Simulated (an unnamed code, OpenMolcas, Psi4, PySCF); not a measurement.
How long does CCSD(T) take for B2O2?

B2O2 has 4 atoms, and is taken here with a charge of −1 and with spin multiplicity 2. A run at the CCSD(T)/aug-cc-pVDZ level (92 basis functions) finished in 3.8 min in the unnamed code, on 1 thread of an Intel Xeon 6975P-C (Granite Rapids).

Neighbour distances: B–O 1.20 Å, B–B 1.64 Å. Single points, run with the unnamed code. Settings: aug-cc-pVDZ (92 functions); unrestricted. Hardware for each run: 1 thread of an Intel Xeon 6975P-C (Granite Rapids).

Method   Energy (hartree)  Correlation energy (hartree)  Wall time  Notes
PBE      −200.04155        –                             38 s
SVWN5    −198.65724        –                             17 s
r²SCAN   −200.16547        –                             67 s
HF       −199.20000        –                             2.0 min
B3LYP    −200.28079        –                             36 s
HSE06    −200.02906        –                             39 s
ωB97M-V  −200.21706        –                             3.0 min
B2PLYP   −200.10176        –                             42 s       4 frozen orbitals
RPA@PBE  −199.97858        −0.81608                      54 s       4 frozen orbitals
CCSD(T)  −199.76927        −0.56927                      3.8 min    4 frozen orbitals

No ratio to PBE is drawn for the higher levels, because of different settings or searches for a lower state. The highest filled level lies above zero in at least one run, where the extra charge is then held only by the finite basis.

The geometry is the same as above. Single points, run with Psi4 1.11. Settings: aug-cc-pVDZ (92 functions); unrestricted.

Method  Energy (hartree)  Correlation energy (hartree)  Notes
PBE     −200.04155        –                             also forces
r²SCAN  −200.16548        –                             also forces
HF      −199.20000        –                             also forces
PBE0    −200.03859        –                             also forces
B2PLYP  −200.10179        –                             4 frozen orbitals; density fitting for correlation
MP2     −199.73955        −0.53955                      4 frozen orbitals
MP3     −199.73593        −0.53593                      4 frozen orbitals
CCSD    −199.74750        −0.54751                      4 frozen orbitals

The highest filled level lies above zero in at least one run, where the extra charge is then held only by the finite basis. MP2 gives 99 % of the correlation energy of CCSD.

The geometry is the same as above. Single points, computed with PySCF 2.14.0. Settings: aug-cc-pVDZ (92 functions); unrestricted.

Method   Energy (hartree)  Correlation energy (hartree)  Notes
PBE      −200.04155        –
r²SCAN   −200.16548        –
PBE0     −200.03859        –
B2PLYP   −200.10176        –                             4 frozen orbitals
CCSD(T)  −199.76927        −0.56927                      4 frozen orbitals

The highest filled level lies above zero in at least one run, where the extra charge is then held only by the finite basis.

The geometry is the same as above. Single points, computed with OpenMolcas 26.06. Settings: aug-cc-pVDZ (92 functions); unrestricted. Each run used 1 thread of an Arm Neoverse V1.

Method  Energy (hartree)
PBE     −200.04155
r²SCAN  −200.16547
HF      −199.20000
B3LYP   −200.28079

The highest filled level lies above zero in at least one run, where the extra charge is then held only by the finite basis.

The CCSD(T) (unnamed code) run was launched with:
    dft run job.yaml --threads 1 --pin off --max-ram 3480MiB --events-out events.jsonl --progress --plain --runs-dir runs

Each time is the wall time of a single run on a shared host, where other jobs can slow it. The times of the unnamed code are those of a development build of December 2026. Unless noted, its times include a search for a lower state from other starts. Results belong to these settings; their convergence is not shown here.
